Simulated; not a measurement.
# The cost of calculations on C2H6O2Si2

C2H6O2Si2 (SMILES O=CC1([SiH3])O[SiH2]1) has 12 atoms, and is taken here as neutral and with spin multiplicity 1. A run at the CCSD(T)/def2-TZVPP level (292 basis functions) took 7.3 min, on 4 threads of an Arm Neoverse V1. Every run below took under ten minutes.

Neighbour distances include: Si–O 1.65 Å, Si–C 1.83 to 1.89 Å, C–O 1.20 to 1.49 Å, C–C 1.47 Å. Single points, computed with an electronic-structure code. Each run used 4 threads of an Arm Neoverse V1.

| Method | Basis | Energy (hartree) | Correlation energy (hartree) | HOMO–LUMO gap (eV) | Dipole (D) | Wall time | Notes |
| --- | --- | --- | --- | --- | --- | --- | --- |
| PBE-D4 | def2-TZVPP (292 functions) | −808.78468 | – | 3.53 | 3.21 | 4.1 s | also forces |
| r²SCAN-D4 | def2-TZVPP (292 functions) | −809.16487 | – | 4.03 | 3.34 | 8.0 s | also forces |
| B3LYP-D4 | def2-TZVPP (292 functions) | −809.39590 | – | 5.56 | 3.43 | 9.0 s | also forces |
| PBE0-D4 | def2-TZVPP (292 functions) | −808.84046 | – | 6.00 | – | 5.5 s |  |
| ωB97X-V | def2-TZVPP (292 functions) | −809.16912 | – | 10.55 | – | 14 s |  |
| B2PLYP | def2-TZVPP (292 functions) | −808.92581 | – | – | – | 11 s | 14 frozen orbitals |
| MP2 | def2-QZVPP (548 functions) | −808.02866 | −1.10052 | – | – | 54 s | 14 frozen orbitals |
| CCSD(T) | def2-TZVPP (292 functions) | −808.01121 | −1.11174 | – | – | 7.3 min | 14 frozen orbitals |

At the same numerical settings on the same kind of machine, r²SCAN-D4/def2-TZVPP took about 2.0 times as long as PBE-D4/def2-TZVPP, and B3LYP-D4/def2-TZVPP about 2.2 times. No ratio to PBE-D4/def2-TZVPP is drawn for the other higher levels, since the runs differ in settings.

Neighbour distances at the start include: Si–O 1.70 Å, Si–C 1.87 to 1.91 Å, C–O 1.22 to 1.49 Å, C–C 1.49 Å. Geometry optimisations, computed with an electronic-structure code.

| Method | Basis | Energy (hartree) | Dipole (D) | Wall time | Hardware |
| --- | --- | --- | --- | --- | --- |
| r²SCAN-D4 | def2-SVP (122 functions) | −808.68518 | 3.41 | 1.8 min | 1 thread, Arm Neoverse V1 |
| PBE0-D4 | def2-TZVP (234 functions) | −808.83919 | 3.43 | 76 s | 4 threads, Arm Neoverse V1 |

No cost ratio is given, since the runs differ in hardware and settings.

The CCSD(T)/def2-TZVPP run was launched with `dft run in.yaml --threads 4 --pin off --events-out ev --progress --plain --max-ram 10444MiB`.

Each time is the wall time of a single run on a shared host, where other jobs can slow it. The program was a development build of December 2026, and later builds may differ in speed. Unless noted, its times include a search for a lower state from other starts. The results hold for the settings shown, and need not be converged.
